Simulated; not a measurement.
# Timings for CuGa31As31: PBEsol and HSE06

The system is a supercell of composition CuGa31As31 with a charge of +1 per cell. A run at the HSE06 level (63 atoms, 1×1×1 shifted k mesh) took 44 s, on one NVIDIA GB200 GPU and 8 threads of an Arm Neoverse V2. Every run below took under a minute.

Cell: 63 atoms, edges of 11.320 Å, angles of 90°, 23.02 Å³ per atom. Single point with forces, populations and analysis of states, computed with an electronic-structure code. Settings: plane waves to 420 eV with PAW; a 1×1×1 shifted k mesh; no spin polarisation; symmetry off. HSE06 took 44 s on one NVIDIA GB200 GPU and 8 threads of an Arm Neoverse V2. Result: largest force 0.240 eV/Å.

At one k point in this cell, the results of HSE06 may be off.

Starting cell: 63 atoms, edges of 11.320 Å, angles of 90°, 23.02 Å³ per atom. Its atoms' positions may differ from those above. Relaxation of the atoms, run with an electronic-structure code. Further output: populations. Settings: plane waves to 420 eV with PAW; a 1×1×1 shifted k mesh; no spin polarisation; symmetry off. PBEsol took 11 s on one NVIDIA GB200 GPU and 8 threads of an Arm Neoverse V2. Result: gap 0.11 eV.

The HSE06 run was launched with `dft run in.yaml --threads 8 --pin off --max-ram 118750MiB --runs-dir r --events-out ev --progress --plain --backend cuda --devices 0, --max-vram 170GiB`.

Times are wall-clock times, each measured once on a host shared with other jobs, which makes it rough. Other jobs may have used the GPU too. The program was a development build of December 2026, and later builds may differ in speed. Gaps lie between the cell's highest filled and lowest empty level on the k mesh. Results belong to these settings; their convergence is not shown here.
